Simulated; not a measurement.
# Timings for BH2OCl3: r²SCAN and r²SCANh

BH2OCl3 has 7 atoms, and is taken here as neutral and with spin multiplicity 1. A geometry optimisation at the r²SCANh-D4/def2-SVP level (92 basis functions) needed 18 s, on 2 threads of an Intel Xeon 6975P-C (Granite Rapids).

Neighbour distances at the start: B–Cl 1.75 to 1.76 Å, B–O 1.38 Å, Cl–H 1.33 Å, O–H 0.96 Å. No bond of normal length joins BHOCl2 and HCl, which come within 2.21 Å. Geometry optimisation, computed with an electronic-structure code. Settings: def2-SVP (92 functions). r²SCANh-D4 took 18 s on 2 threads of an Intel Xeon 6975P-C (Granite Rapids). Result: energy −1481.37029 hartree, dipole 2.53 D.

Neighbour distances at the start: B–Cl 1.75 to 1.77 Å, B–O 1.38 Å, Cl–H 1.33 Å, O–H 0.97 Å. No bond of normal length joins BHOCl2 and HCl, which come within 2.21 Å. Geometry optimisation, run with an electronic-structure code. Settings: 6-31G* (91 functions). r²SCAN took 27 s on 2 threads of an AMD EPYC 9R45 (Zen 5). Result: energy −1481.81654 hartree, dipole 3.22 D.

The r²SCANh-D4/def2-SVP run was launched with `dft run input.yaml --threads 2 --pin off --max-ram 3072MiB --backend cpu --events-out ev --progress --plain --runs-dir out`.

Times are wall-clock times, each measured once on a shared host, where other jobs can slow it. The program was a development build of December 2026, and later builds may differ in speed. Unless noted, its times include a search for a lower state from other starts. Results belong to these settings; their convergence is not shown here.
